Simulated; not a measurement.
# How long does CCSD(T) take for CH2Al?

CH2Al has 4 atoms, and is taken here with a charge of +1 and with spin multiplicity 5, which need not be its ground state. A run at the CCSD(T)/def2-QZVPP level (187 basis functions) took 20 s, on 4 threads of an Arm Neoverse V1. Every run below took under a minute.

Neighbour distances: Al–C 1.95 Å, C–H 1.09 Å. Single points, computed with an electronic-structure code.

| Method | Basis | Energy (hartree) | Correlation energy (hartree) | Wall time | Hardware | Notes |
| --- | --- | --- | --- | --- | --- | --- |
| PBE | 6-31G (26 functions) | −280.89366 | – | 1.2 s | 1 thread, Arm Neoverse V2 | unrestricted |
| r²SCAN | 6-31G (26 functions) | −281.04710 | – | 3.2 s | 1 thread, Arm Neoverse V2 | unrestricted; also forces |
| HF | 6-31G (26 functions) | −280.40137 | – | 0.21 s | 1 thread, Arm Neoverse V2 | unrestricted |
| B3LYP | 6-31G (26 functions) | −281.10549 | – | 0.99 s | 1 thread, Arm Neoverse V2 | unrestricted |
| HSE06 | 6-31G (26 functions) | −280.91957 | – | 2.3 s | 1 thread, Arm Neoverse V2 | unrestricted |
| PBE0 | 6-31G (26 functions) | −280.92811 | – | 1.2 s | 1 thread, Arm Neoverse V2 | unrestricted; also forces |
| PBE-QIDH | 6-31G (26 functions) | −280.80232 | – | 0.81 s | 1 thread, Arm Neoverse V2 | 6 frozen orbitals; unrestricted |
| MP2 | cc-pVDZ (42 functions) | −280.54703 | −0.10722 | 0.57 s | 1 thread, Arm Neoverse V2 | 6 frozen orbitals; restricted open-shell |
| RPA@PBE | 6-31G (26 functions) | −280.53475 | −0.14379 | 2.3 s | 1 thread, Arm Neoverse V2 | 6 frozen orbitals; unrestricted |
| MRCISD+Q(6,6) | 6-31G (26 functions) | −280.47827 | – | 0.99 s | 1 thread, Arm Neoverse V2 | frozen core; restricted open-shell |
| CCSD | 6-31G (26 functions) | −280.47725 | −0.07587 | 0.57 s | 1 thread, Arm Neoverse V2 | 6 frozen orbitals; unrestricted |
| CCSD(T) | 6-31G (26 functions) | −280.47820 | −0.07683 | 0.81 s | 1 thread, Arm Neoverse V2 | 6 frozen orbitals; unrestricted; also forces |
| CCSD(T) | def2-TZVPP (101 functions) | −280.62084 | −0.15655 | 3.0 s | 1 × NVIDIA H100 + 2 threads, AMD EPYC 7R13 (Zen 3) | 6 frozen orbitals; unrestricted |
| CCSD(T) | def2-QZVPP (187 functions) | −280.63856 | −0.16455 | 20 s | 4 threads, Arm Neoverse V1 | 6 frozen orbitals; unrestricted |
| CCSDT(Q) | 6-31G (26 functions) | −280.47857 | −0.07719 | 2.4 s | 1 thread, Arm Neoverse V2 | 6 frozen orbitals; unrestricted |
| CCSDTQ | 6-31G (26 functions) | −280.47853 | −0.07955 | 18 s | 1 thread, Arm Neoverse V2 | 6 frozen orbitals; restricted open-shell |
| full CI | 6-31G (26 functions) | −280.47852 | – | 24 s | 1 thread, Arm Neoverse V2 | 6 frozen orbitals; restricted open-shell |

No ratio to PBE/6-31G is drawn for the higher levels, because of different hardware or settings or searches for a lower state. CCSDT(Q)/6-31G lies 0.37 millihartree below CCSD(T)/6-31G.

The CCSD(T)/def2-QZVPP run was launched with `dft run in.yaml --threads 4 --pin off --events-out ev --progress --plain --max-ram 9574MiB`.

Times are wall-clock times, each measured once on a host shared with other jobs, which makes it rough. Other jobs may have used the GPU too. The program was a development build of December 2026, and later builds may differ in speed. Unless noted, its times include a search for a lower state from other starts. The results hold for the settings shown, and need not be converged.
